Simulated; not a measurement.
# C7H12 at 3 levels of theory: results, times and hardware

C7H12 (SMILES C=CC1CCCC1) has 19 atoms, and is taken here as neutral and with spin multiplicity 1. A run at the CCSD(T)/def2-SVP level (158 basis functions) needed 47 s, on 4 threads of an Arm Neoverse V1. Every run below took under a minute.

Neighbour distances: C–C 1.34 to 1.55 Å, C–H 1.09 to 1.11 Å. Single points, run with an electronic-structure code. Each run used 4 threads of an Arm Neoverse V1.
- MP2 (def2-TZVPP, 385 functions; 7 frozen orbitals): 13 s; energy −273.32280 hartree, correlation energy −1.18333 hartree
- CCSD(T) (def2-SVP, 158 functions; 7 frozen orbitals): 47 s; energy −272.93735 hartree, correlation energy −1.09103 hartree

No cost ratio is given, since the runs differ in settings.

Another geometry was used too. Neighbour distances: C–C 1.32 to 1.54 Å, C–H 1.08 to 1.10 Å. Single point, run with an electronic-structure code. Settings: def2-SVP (158 functions); no search from other starts. r²SCAN-D4 took 2.1 s on 4 threads of an Arm Neoverse V1. Result: energy −273.57335 hartree.

The CCSD(T)/def2-SVP run was launched with `dft run input.yaml --threads 4 --pin off --max-ram 8700MiB --events-out events.jsonl --progress --plain --runs-dir runs`.

Times are wall-clock times, each measured once on a shared host, where other jobs can slow it. The program was a development build of December 2026, and later builds may differ in speed. Unless noted, its times include a search for a lower state from other starts. Results belong to these settings; their convergence is not shown here.
